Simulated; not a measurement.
How long does r²SCAN take for CH6AlClGe?

CH6AlClGe (SMILES [CH3][Ge+]([AlH3-])[Cl]) has 10 atoms, and is taken here as neutral and with spin multiplicity 1. A run at the r²SCAN-D4/def2-SVP level (112 basis functions) took 1.2 s, on 2 threads of an Intel Xeon 6975P-C (Granite Rapids). Every run below took under ten seconds.

Neighbour distances include: Ge–Cl 2.13 Å, Al–Ge 2.68 Å, Ge–C 2.04 Å, Al–H 1.56 to 1.58 Å. Single points, computed with an electronic-structure code. Each run used 2 threads of an Intel Xeon 6975P-C (Granite Rapids).

Method     Basis                     Energy (hartree)  HOMO–LUMO gap (eV)  Wall time  Notes
r²SCAN-D4  def2-SVP (112 functions)  −2820.74744       2.73                1.2 s      no search from other starts
HF         STO-3G (47 functions)     −2786.24838       –                   0.22 s

No cost ratio is given, since the runs differ in settings.

The r²SCAN-D4/def2-SVP run was launched with:
    dft run input.yaml --threads 2 --pin off --max-ram 4350MiB --events-out events.jsonl --progress --plain --runs-dir runs

Times are wall-clock times, each measured once on a host shared with other jobs, which makes it rough. The times of the program are those of a development build of December 2026. Unless noted, its times include a search for a lower state from other starts. Results belong to these settings; their convergence is not shown here.
